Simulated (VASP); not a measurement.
# What PBE and r²SCAN cost for AgCdBr3

The system is a crystal of composition AgCdBr3. A run at the r²SCAN+U level (5 atoms, 6×6×6 k mesh) finished in 9.5 min in VASP, with 1 MPI rank on an AMD EPYC (Zen 5). Every run below took under ten minutes.

Cell: 5 atoms, space group R3m, edges of 6.084 Å, angles of 86.6°, 44.81 Å³ per atom. Single points with forces and stress, run with VASP 6.6.1. Settings: a 6×6×6 k mesh; no spin polarisation. Each one ran with 1 MPI rank on an AMD EPYC (Zen 5).

| Method | Basis | Gap (eV) | Pressure (GPa) | Largest force (eV/Å) | Wall time | Notes |
| --- | --- | --- | --- | --- | --- | --- |
| PBE+U | PAW (Ag, Br, Cd), 500 eV | 1.26 | 0.1 | 0.047 | 2.6 min | U = 1 eV on Ag |
| r²SCAN+U | PAW (Ag, Br, Cd), 550 eV | 2.22 | −0.6 | 0.140 | 9.5 min | U = 5 eV on Ag; also fields on a grid |

No cost ratio is given, since the runs differ in settings. The time of r²SCAN+U includes a first step with PBE, which took 2.0 min.

Each step of the r²SCAN+U run was launched with `mpirun -np 1 vasp_std > vasp.out`.

Times are wall-clock times, each measured once on a shared host, where other jobs can slow it. Gaps are read on the k mesh, which can miss the band edges. Results belong to these settings; their convergence is not shown here.
